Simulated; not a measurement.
C4H4F: results and run times by method

C4H4F (SMILES CC=C=[C+]F) has 9 atoms, and is taken here with a charge of +1 and with spin multiplicity 1. A run at the r²SCAN-D4/def2-SVP level (90 basis functions) finished in 1.6 s, on 1 thread of an Intel Xeon Platinum 8488C (Sapphire Rapids). Every run below took under ten seconds.

Neighbour distances: C–F 1.24 Å, C–C 1.22 to 1.43 Å, C–H 1.09 to 1.10 Å. Single points, run with an electronic-structure code. Hardware for each run: 1 thread of an Intel Xeon Platinum 8488C (Sapphire Rapids).

Method     Basis                    Energy (hartree)  Wall time  Notes
r²SCAN-D4  def2-SVP (90 functions)  −253.92103        1.6 s      no search from other starts
HF         STO-3G (29 functions)    −249.62369        0.18 s

No cost ratio is given, since the runs differ in settings.

The r²SCAN-D4/def2-SVP run was launched with:
    dft run input.yaml --threads 1 --pin off --max-ram 2610MiB --events-out events.jsonl --progress --plain --runs-dir runs

Times are wall-clock times, each measured once on a host shared with other jobs, which makes it rough. The program was a development build of December 2026, and later builds may differ in speed. Unless noted, its times include a search for a lower state from other starts. The results hold for the settings shown, and need not be converged.
